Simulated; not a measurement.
# How long does r²SCAN take for MnB3C3?

The system is a crystal of composition MnB3C3. A run at the r²SCAN level (14 atoms, 12×12×6 k mesh) finished in 4.0 min, on 1 thread of an Arm Neoverse V2. Every run below took under five minutes.

Cell: 14 atoms, space group P6_3/mcm, edges of 4.703, 4.703 and 6.072 Å, angles of 90°, 90° and 120°, 8.31 Å³ per atom. Single points with forces, stress and populations, run with an electronic-structure code. Settings: spin-polarised. Hardware for each run: 1 thread of an Arm Neoverse V2.
- PBE (plane waves to 420 eV with PAW; 6×6×4 mesh): 24 s; no gap, pressure 0.0 GPa, largest force 0.014 eV/Å, net moment 3.61 μB
- r²SCAN (plane waves to 500 eV with PAW; 12×12×6 mesh): 4.0 min; no gap, pressure −1.4 GPa, largest force 0.150 eV/Å, net moment 4.00 μB

No cost ratio is given, since the runs differ in settings.

The r²SCAN run was launched with `dft run input.yaml --threads 1 --pin off --max-ram 2560MiB --backend cpu --events-out ev --progress --plain --runs-dir out`.

Each time is the wall time of a single run on a host shared with other jobs, which makes it rough. The times of the program are those of a development build of December 2026. With spin, its times can include a search for a lower state. Some runs may not have reached the lowest state. Results belong to these settings; their convergence is not shown here.
